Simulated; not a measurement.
# What PBE and PBE0 cost for C12H16O32Ti6

C12H16O32Ti6 has 66 atoms, and is taken here with a charge of −1 and with spin multiplicity 2. A run at the PBE0-D4/def2-SVP level (882 basis functions) finished in 36 s, on one NVIDIA H100 GPU and 11 threads of an AMD EPYC 7R13 (Zen 3). Every run below took under a minute.

Neighbour distances include: Ti–Ti 3.32 Å, Ti–O 1.95 to 2.13 Å, C–O 1.27 Å, O–H 0.97 Å. Single points, run with an electronic-structure code. Settings: def2-SVP (882 functions); unrestricted; no search from other starts; density fitting. Each run used one NVIDIA H100 GPU and 11 threads of an AMD EPYC 7R13 (Zen 3).

| Method | Energy (hartree) | Wall time | Notes |
| --- | --- | --- | --- |
| BLYP-D4 | −7969.92567 | 16 s | started from an earlier run |
| PBE-D4 | −7965.84107 | 17 s | started from an earlier run |
| PBE0-D4 | −7965.70937 | 36 s |  |

No ratio to PBE-D4 is drawn for PBE0-D4, since the runs differ in settings.

The PBE0-D4 run was launched with `dft run in.yaml --threads 11 --pin off --events-out ev --progress --plain --max-ram 174080MiB --backend cuda --devices 0, --max-vram 75GiB`.

Each time is the wall time of a single run on a host shared with other jobs, which makes it rough. The times of the program are those of a development build of December 2026. Results belong to these settings; their convergence is not shown here.
